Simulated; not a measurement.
# What PBE and PBE0 cost for C3H9Ti

C3H9Ti has 13 atoms, and is taken here with a charge of −1 and with spin multiplicity 3, which need not be its ground state. A run at the PBE0-D4/def2-TZVPD level (240 basis functions) finished in 27 s, on 4 threads of an Arm Neoverse V1. Every run below took under a minute.

Neighbour distances: Ti–C 2.07 Å, C–H 1.11 to 1.12 Å. Single points, computed with an electronic-structure code. Settings: def2-TZVPD (240 functions); unrestricted; no search from other starts. Each run used 4 threads of an Arm Neoverse V1.
- PBE-D4 (started from an earlier run): 14 s; energy −968.80243 hartree
- BHLYP-D4 (started from an earlier run): 51 s; energy −969.07813 hartree
- PBE0-D4: 27 s; energy −968.83855 hartree

No ratio to PBE-D4 is drawn for BHLYP-D4 or PBE0-D4, because of different settings or a start from an earlier run. The highest filled level lies above zero in at least one run, where the extra charge is then held only by the finite basis.

The PBE0-D4 run was launched with `dft run in.yaml --threads 4 --pin off --events-out ev --progress --plain --max-ram 4787MiB`.

Each time is the wall time of a single run on a host shared with other jobs, which makes it rough. The program was a development build of December 2026, and later builds may differ in speed. The results hold for the settings shown, and need not be converged.
